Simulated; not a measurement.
LaHg2: results and run times by method

The system is a crystal of composition LaHg2. A run at the r²SCAN level (3 atoms, 12×12×12 k mesh) needed 17 s, on 1 thread of an AMD EPYC 9R45 (Zen 5).

Cell: 3 atoms, space group R-3m, edges of 4.546 Å, angles of 76.2°, 28.97 Å³ per atom. Single points with forces and stress, computed with an electronic-structure code. Settings: a 12×12×12 k mesh; no spin polarisation. Each run used 1 thread of an AMD EPYC 9R45 (Zen 5).

Method  Basis        Gap (eV)  Pressure (GPa)  Largest force (eV/Å)  Wall time  Notes
PBE     PAW, 420 eV  none      0.0             0.002                 32 s       also bands on a path, DOS, Bader charges, populations and fields on a grid
r²SCAN  PAW, 500 eV  none      −1.2            0.042                 17 s

No cost ratio is given, since the runs differ in settings.

The r²SCAN run was launched with:
    dft run input.yaml --threads 1 --pin off --max-ram 2560MiB --backend cpu --events-out ev --progress --plain --runs-dir out

Each time is the wall time of a single run on a host shared with other jobs, which makes it rough. The program was a development build of December 2026, and later builds may differ in speed. The results hold for the settings shown, and need not be converged.
